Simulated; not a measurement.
# C3H6BNSSi: results and run times by method

C3H6BNSSi (SMILES Bc1ncsc1[SiH3]) has 13 atoms, and is taken here as neutral and with spin multiplicity 1. A run at the CCSD(T)/def2-SVP level (136 basis functions) needed 10 s, on 2 threads of an Intel Xeon 6975P-C (Granite Rapids). Every run below took under a minute.

Neighbour distances include: C–S 1.73 to 1.76 Å, Si–C 1.89 Å, C–N 1.29 to 1.39 Å, C–C 1.40 Å. Single points, run with an electronic-structure code. Hardware for each run: 2 threads of an Intel Xeon 6975P-C (Granite Rapids).

| Method | Basis | Energy (hartree) | Correlation energy (hartree) | Wall time | Notes |
| --- | --- | --- | --- | --- | --- |
| MP2 | def2-TZVPP (323 functions) | −883.82464 | −1.06848 | 9.9 s | 15 frozen orbitals |
| CCSD(T) | def2-SVP (136 functions) | −883.25322 | −0.95936 | 10 s | 15 frozen orbitals |

No cost ratio is given, since the runs differ in settings.

Another geometry was used too. Neighbour distances include: C–S 1.72 to 1.75 Å, Si–C 1.88 Å, C–N 1.27 to 1.37 Å, C–C 1.39 Å. Single point, computed with an electronic-structure code. Settings: def2-SVP (136 functions); no search from other starts. r²SCAN-D4 took 1.6 s on 2 threads of an Intel Xeon 6975P-C (Granite Rapids). Result: energy −884.65306 hartree, HOMO–LUMO gap 3.80 eV.

The CCSD(T)/def2-SVP run was launched with `dft run input.yaml --threads 2 --pin off --max-ram 5220MiB --events-out events.jsonl --progress --plain --runs-dir runs`.

Each time is the wall time of a single run on a shared host, where other jobs can slow it. The program was a development build of December 2026, and later builds may differ in speed. Unless noted, its times include a search for a lower state from other starts. Results belong to these settings; their convergence is not shown here.
